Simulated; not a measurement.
The cost of calculations on Be3

Be3 has 3 atoms, and is taken here with a charge of +1 and with spin multiplicity 2. A run at the CCSD(T)/def2-TZVPP level (57 basis functions) took 1.3 s, on 4 threads of an Arm Neoverse V1, building on an earlier run. Every run below took under ten seconds.

Neighbour distances: Be–Be 2.19 Å. Single points, computed with an electronic-structure code. Settings: unrestricted; started from an earlier run. Hardware for each run: 4 threads of an Arm Neoverse V1.

Method   Basis                      Energy (hartree)  Correlation energy (hartree)  Wall time  Notes
LDA      def2-TZVP (57 functions)   −43.16877         –                             0.35 s     no search from other starts
PBE      def2-TZVP (57 functions)   −43.71221         –                             0.76 s     no search from other starts
r²SCAN   def2-TZVP (57 functions)   −43.77585         –                             1.5 s      no search from other starts
HF       def2-TZVP (57 functions)   −43.53779         –                             0.26 s     no search from other starts
BHLYP    def2-TZVP (57 functions)   −43.79822         –                             0.51 s     no search from other starts
PBE0     def2-TZVP (57 functions)   −43.72763         –                             0.50 s
r²SCAN0  def2-TZVP (57 functions)   −43.77439         –                             1.6 s      no search from other starts
MP2      def2-TZVP (57 functions)   −43.67496         −0.13716                      0.20 s     no frozen orbitals; no search from other starts
RPA@PBE  def2-TZVP (57 functions)   −43.88955         −0.36999                      0.60 s     no frozen orbitals; no search from other starts
CCSD(T)  def2-TZVPP (57 functions)  −43.72225         −0.18446                      1.3 s      no frozen orbitals; no search from other starts

No ratio to PBE/def2-TZVP is drawn for the higher levels, because of different settings or a start from an earlier run. ⟨S²⟩ of the unrestricted determinant reaches 1.13, against 0.75 for a pure spin state. The T1 diagnostic reaches 0.054, so coupled cluster is less dependable here than usual.

The CCSD(T)/def2-TZVPP run was launched with:
    dft run in.yaml --threads 4 --pin off --events-out ev --progress --plain --max-ram 3916MiB

Times are wall-clock times, each measured once on a host shared with other jobs, which makes it rough. The times of the program are those of a development build of December 2026. Unless noted, its times include a search for a lower state from other starts. Results belong to these settings; their convergence is not shown here.
